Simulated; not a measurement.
# Timings for SnGeSiH4: HF and r²SCAN

SnGeSiH4 has 7 atoms, and is taken here with a charge of +1 and with spin multiplicity 2. A run at the r²SCAN-D4/def2-SVP level (96 basis functions) finished in 2.1 s, on 2 threads of an Intel Xeon 6975P-C (Granite Rapids).

Neighbour distances include: Sn–Si 3.03 Å, Ge–Si 2.45 Å, Sn–H 2.04 Å, Ge–H 1.61 Å. Single points, run with an electronic-structure code. Settings: unrestricted. Hardware for each run: 2 threads of an Intel Xeon 6975P-C (Granite Rapids).

| Method | Basis | Energy (hartree) | Wall time | Notes |
| --- | --- | --- | --- | --- |
| r²SCAN-D4 | def2-SVP (96 functions) | −2582.49619 | 2.1 s | no search from other starts; core potential |
| HF | STO-3G (58 functions) | −8302.60898 | 5.1 s |  |

No ratio is drawn from the two times, since the runs differ in settings. ⟨S²⟩ of the unrestricted determinant reaches 1.03, against 0.75 for a pure spin state.

The r²SCAN-D4/def2-SVP run was launched with `dft run input.yaml --threads 2 --pin off --max-ram 4350MiB --events-out events.jsonl --progress --plain --runs-dir runs`.

Each time is the wall time of a single run on a host shared with other jobs, which makes it rough. The times of the program are those of a development build of December 2026. Unless noted, its times include a search for a lower state from other starts. The results hold for the settings shown, and need not be converged.
